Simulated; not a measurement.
# What r²SCAN and CCSD(T) cost for CH3OSbSi

CH3OSbSi (SMILES [CH2]1O[SiH]=[Sb]1) has 7 atoms, and is taken here as neutral and with spin multiplicity 1. A run at the CCSD(T)/def2-SVP level (87 basis functions) needed 10 s, on 1 thread of an Arm Neoverse V1. Every run below took under a minute.

Neighbour distances include: Si–Sb 2.38 Å, C–Sb 2.29 Å, Si–O 1.67 Å, C–O 1.43 Å. Single points, computed with an electronic-structure code. Settings: core potential. Each run used 1 thread of an Arm Neoverse V1.

| Method | Basis | Energy (hartree) | Correlation energy (hartree) | Wall time | Notes |
| --- | --- | --- | --- | --- | --- |
| MP2 | def2-TZVPP (196 functions) | −643.56136 | −0.86418 | 10 s | 11 frozen orbitals |
| CCSD(T) | def2-SVP (87 functions) | −643.02125 | −0.58084 | 10 s | 11 frozen orbitals |

No ratio is drawn from the two times, since the runs differ in settings.

Another geometry was used too. Neighbour distances include: Si–Sb 2.47 Å, C–Sb 2.20 Å, Si–O 1.62 Å, C–O 1.41 Å. Single point, computed with an electronic-structure code. Settings: def2-SVP (87 functions); no search from other starts; core potential. r²SCAN-D4 took 3.3 s on 1 thread of an Arm Neoverse V1. Result: energy −644.66659 hartree.

The CCSD(T)/def2-SVP run was launched with `dft run input.yaml --threads 1 --pin off --max-ram 2610MiB --events-out events.jsonl --progress --plain --runs-dir runs`.

Each time is the wall time of a single run on a shared host, where other jobs can slow it. The program was a development build of December 2026, and later builds may differ in speed. Unless noted, its times include a search for a lower state from other starts. Results belong to these settings; their convergence is not shown here.
